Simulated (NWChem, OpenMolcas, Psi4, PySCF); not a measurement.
# The cost of calculations on CHClGaNO

CHClGaNO (SMILES O=C=[N][GaH][Cl]) has 6 atoms, and is taken here as neutral and with spin multiplicity 1. A run at the CCSD(T)/6-31G* level (94 basis functions) took 67 s in Psi4, on 1 thread of an Intel Xeon Platinum 8259CL (Cascade Lake).

Neighbour distances include: Ga–Cl 2.13 Å, Ga–N 1.82 Å, C–O 1.16 Å, C–N 1.20 Å. Single points, run with Psi4 1.11. Settings: 6-31G* (94 functions).

| Method | Energy (hartree) | Correlation energy (hartree) | HOMO–LUMO gap (eV) | Dipole (D) | Wall time | Hardware | Notes |
| --- | --- | --- | --- | --- | --- | --- | --- |
| PBE | −2552.85581 | – | 4.73 | 2.12 | 13 s | 1 thread, Intel Xeon 6975P-C (Granite Rapids) |  |
| r²SCAN | −2553.39133 | – | 5.30 | 2.32 | 22 s | 1 thread, Intel Xeon 6975P-C (Granite Rapids) |  |
| HF | −2550.30585 | – | 13.08 | 2.82 | 5.1 s | 1 thread, Intel Xeon Platinum 8559C (Emerald Rapids) |  |
| HSE06 | −2552.96091 | – | 6.09 | 2.38 | 50 s | 1 thread, Intel Xeon Platinum 8559C (Emerald Rapids) | also forces |
| PBE0 | −2552.93034 | – | 6.90 | 2.39 | 18 s | 1 thread, Intel Xeon 6975P-C (Granite Rapids) | also forces |
| ωB97M-V | −2553.35212 | – | 10.81 | 2.41 | 92 s | 1 thread, Intel Xeon Platinum 8488C (Sapphire Rapids) |  |
| DSD-PBEP86 | −2552.05661 | – | – | – | 8.7 s | 1 thread, Intel Xeon 6975P-C (Granite Rapids) | 17 frozen orbitals; density fitting for correlation |
| MP2 | −2551.11458 | −0.80873 | – | – | 8.7 s | 1 thread, Intel Xeon Platinum 8559C (Emerald Rapids) | 17 frozen orbitals |
| MP3 | −2551.09306 | −0.78722 | – | – | 7.2 s | 1 thread, Intel Xeon 6975P-C (Granite Rapids) | 17 frozen orbitals |
| CCSD | −2551.11380 | −0.80796 | – | – | 21 s | 1 thread, Intel Xeon 6975P-C (Granite Rapids) | 17 frozen orbitals |
| CCSD(T) | −2551.14105 | −0.83520 | – | – | 67 s | 1 thread, Intel Xeon Platinum 8259CL (Cascade Lake) | 17 frozen orbitals |

At the same numerical settings on the same kind of machine, CCSD took about 2.9 times as long as MP3. No ratio to MP3 is drawn for CCSD(T), since the runs differ in hardware. MP2 gives 97 % of the correlation energy of CCSD(T).

The geometry is the same as above. Single points, run with PySCF 2.14.0. Settings: 6-31G* (94 functions). Each one ran with 1 thread of an Intel Xeon at 2.7 GHz.

| Method | Energy (hartree) | Correlation energy (hartree) | HOMO–LUMO gap (eV) | Dipole (D) | Notes |
| --- | --- | --- | --- | --- | --- |
| PBE | −2552.85581 | – | 4.73 | 2.12 |  |
| r²SCAN | −2553.39160 | – | 5.30 | 2.32 |  |
| B3LYP | −2553.57763 | – | 6.35 | 2.33 |  |
| B2PLYP | −2552.85974 | – | – | – | 17 frozen orbitals |
| CCSD(T) | −2551.14105 | −0.83520 | – | – | 17 frozen orbitals |

The geometry is the same as above. Single points, run with OpenMolcas 26.06. Settings: 6-31G* (94 functions). Each run used 1 thread of an Intel Xeon 6975P-C (Granite Rapids).

| Method | Energy (hartree) | Correlation energy (hartree) | HOMO–LUMO gap (eV) | Dipole (D) | Notes |
| --- | --- | --- | --- | --- | --- |
| PBE | −2552.85581 | – | 4.73 | 2.12 | also forces |
| r²SCAN | −2553.39145 | – | 5.30 | 2.32 | also forces |
| HF | −2550.30585 | – | 13.08 | 2.82 | also forces |
| B3LYP | −2553.57762 | – | 6.35 | 2.33 | also forces |
| B2PLYP | −2552.85973 | – | – | – | 17 frozen orbitals |
| MP2 | −2551.11458 | −0.80873 | – | – | 17 frozen orbitals |
| CCSD(T) | −2551.14105 | −0.83520 | – | – | 17 frozen orbitals |

MP2 gives 97 % of the correlation energy of CCSD(T).

The geometry is the same as above. Single points, run with NWChem 7.3.0.

| Method | Basis | Energy (hartree) | Correlation energy (hartree) | HOMO–LUMO gap (eV) | Dipole (D) | Hardware | Notes |
| --- | --- | --- | --- | --- | --- | --- | --- |
| PBE | 6-31G* (94 functions) | −2552.85581 | – | – | – | 1 thread, AMD EPYC 9R45 (Zen 5) | also forces |
| HF | 6-31G* (94 functions) | −2550.30585 | – | – | – | 1 thread, AMD EPYC 9R45 (Zen 5) | also forces |
| B3LYP | 6-31G* (101 functions) | −2553.58957 | – | 6.37 | 2.33 | 1 thread, AMD EPYC 7571 | Cartesian functions; also forces |
| MP2 | 6-31G* (94 functions) | −2551.11458 | −0.80873 | – | – | 1 thread, AMD EPYC 9R45 (Zen 5) | 17 frozen orbitals; also forces |
| CCSD(T) | 6-31G* (94 functions) | −2551.14105 | −0.83520 | – | – | 1 thread, AMD EPYC 9R45 (Zen 5) | 17 frozen orbitals |

No ratio to PBE is drawn for B3LYP, MP2 or CCSD(T), since the runs differ in hardware or settings. MP2 gives 97 % of the correlation energy of CCSD(T).

The CCSD(T) (Psi4) run was launched with `psi4 --qcschema input.json -n 1 --memory 2200MB`.

Times are wall-clock times, each measured once on a host shared with other jobs, which makes it rough. Results belong to these settings; their convergence is not shown here.
